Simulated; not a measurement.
What r²SCAN and CCSD(T) cost for CFLiO

CFLiO has 4 atoms, and is taken here as neutral and with spin multiplicity 1. A run at the CCSD(T)/def2-TZVPP level (112 basis functions) took 5.4 s, on 1 thread of an Arm Neoverse V2. Every run below took under ten seconds.

Neighbour distances: C–O 1.13 Å, Li–F 1.54 Å, Li–O 2.05 Å. Single points, run with an electronic-structure code. Each run used 1 thread of an Arm Neoverse V2.

Method   Basis                       Energy (hartree)  Correlation energy (hartree)  HOMO–LUMO gap (eV)  Dipole (D)  Wall time  Notes
PBE0     def2-TZVPD (134 functions)  −220.59005        –                             5.50                6.65        2.4 s      also forces
CCSD(T)  def2-TZVPP (112 functions)  −220.46687        −0.68722                      –                   –           5.4 s      3 frozen orbitals

No cost ratio is given, since the runs differ in settings.

Another geometry was used too. Neighbour distances: C–O 1.12 Å, Li–F 1.54 Å, Li–O 1.90 Å. Single point, computed with an electronic-structure code. Settings: def2-SVP (51 functions); no search from other starts. r²SCAN-D4 took 1.0 s on 1 thread of an Arm Neoverse V2. Result: energy −220.44477 hartree.

The CCSD(T)/def2-TZVPP run was launched with:
    dft run input.yaml --threads 1 --pin off --max-ram 2610MiB --events-out events.jsonl --progress --plain --runs-dir runs

Each time is the wall time of a single run on a shared host, where other jobs can slow it. The program was a development build of December 2026, and later builds may differ in speed. Unless noted, its times include a search for a lower state from other starts. The results hold for the settings shown, and need not be converged.
